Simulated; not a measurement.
C2HGeO: results and run times by method

C2HGeO (SMILES O=C=[C]=[GeH-]) has 5 atoms, and is taken here with a charge of −1 and with spin multiplicity 1. A run at the CCSD(T)/def2-SVPD level (109 basis functions) finished in 6.3 s, on 2 threads of an Arm Neoverse V1.

Neighbour distances: Ge–C 1.84 Å, C–O 1.20 Å, C–C 1.28 Å, Ge–H 1.63 Å. Single points, run with an electronic-structure code. Hardware for each run: 2 threads of an Arm Neoverse V1.

Method   Basis                        Energy (hartree)  Correlation energy (hartree)  HOMO–LUMO gap (eV)  Wall time  Notes
PBE0     def2-TZVPD (177 functions)   −2228.65099       –                             3.14                4.2 s      also forces
MP2      def2-TZVPPD (185 functions)  −2227.34908       −0.78463                      –                   4.5 s      12 frozen orbitals
CCSD(T)  def2-SVPD (109 functions)    −2226.84479       −0.71675                      –                   6.3 s      12 frozen orbitals

No ratio to PBE0/def2-TZVPD is drawn for MP2/def2-TZVPPD or CCSD(T)/def2-SVPD, since the runs differ in settings.

The CCSD(T)/def2-SVPD run was launched with:
    dft run input.yaml --threads 2 --pin off --max-ram 4350MiB --events-out events.jsonl --progress --plain --runs-dir runs

Times are wall-clock times, each measured once on a shared host, where other jobs can slow it. The times of the program are those of a development build of December 2026. Unless noted, its times include a search for a lower state from other starts. Results belong to these settings; their convergence is not shown here.
